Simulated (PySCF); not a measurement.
# How long does B2PLYP take for C2H5NO2?

C2H5NO2 has 10 atoms, and is taken here with a charge of +1 and with spin multiplicity 2. A run at the B2PLYP/cc-pVDZ level (95 basis functions) needed 65 s in PySCF, on 1 thread of an Arm Neoverse V1. Every run below took under five minutes.

Neighbour distances include: C–O 1.36 to 1.37 Å, C–N 1.41 Å, C–C 1.33 Å, O–H 0.96 to 0.97 Å. Single points, run with PySCF 2.14.0. Settings: unrestricted. Hardware for each run: 1 thread of an Arm Neoverse V1.

| Method | Basis | Energy (hartree) | Wall time | Notes |
| --- | --- | --- | --- | --- |
| BLYP | cc-pVDZ (95 functions) | −284.04362 | 52 s |  |
| PBE | cc-pVDZ (95 functions) | −283.80293 | 53 s |  |
| M06-L | cc-pVDZ (95 functions) | −284.08617 | 2.0 min |  |
| r²SCAN | cc-pVDZ (95 functions) | −283.97360 | 2.2 min |  |
| HF | 3-21G (55 functions) | −280.92847 | 1.1 s |  |
| B3LYP | cc-pVDZ (95 functions) | −284.11458 | 59 s |  |
| BHLYP | cc-pVDZ (95 functions) | −283.95656 | 64 s |  |
| PBE0 | cc-pVDZ (95 functions) | −283.80652 | 57 s |  |
| B2PLYP | cc-pVDZ (95 functions) | −283.84718 | 65 s | 5 frozen orbitals |

With matching settings and hardware, r²SCAN/cc-pVDZ took about 2.5 times as long as PBE/cc-pVDZ, PBE0/cc-pVDZ about 1.1 times and B2PLYP/cc-pVDZ about 1.2 times.

The B2PLYP/cc-pVDZ run was launched with `OMP_NUM_THREADS=1 python calc.py`.

Each time is the wall time of a single run on a host shared with other jobs, which makes it rough. The results hold for the settings shown, and need not be converged.
